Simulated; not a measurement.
# NaAlH4: results and run times by method

The system is a crystal of composition NaAlH4. A relaxation of cell and atoms at the r²SCAN level (12 atoms, 6×6×6 k mesh) needed 53 s, on 1 thread of an Arm Neoverse V1.

Starting cell: 12 atoms, space group I4_1/a, edges of 6.512 Å, angles of 135.4°, 135.4° and 64.9°, 11.18 Å³ per atom. Relaxations of cell and atoms, run with an electronic-structure code. Settings: a 6×6×6 k mesh; no spin polarisation.
- PBE (plane waves to 420 eV with PAW): 24 s on 1 thread of an Arm Neoverse V2; relaxed volume 11.60 Å³/atom, gap 4.66 eV
- r²SCAN (plane waves to 500 eV with PAW): 53 s on 1 thread of an Arm Neoverse V1; relaxed volume 11.32 Å³/atom, gap 5.24 eV

No cost ratio is given, since the runs differ in hardware and settings.

The r²SCAN run was launched with `dft run input.yaml --threads 1 --pin off --max-ram 2560MiB --backend cpu --events-out ev --progress --plain --runs-dir out`.

Times are wall-clock times, each measured once on a host shared with other jobs, which makes it rough. The times of the program are those of a development build of December 2026. Gaps are read on the k mesh, which can miss the band edges. The results hold for the settings shown, and need not be converged.
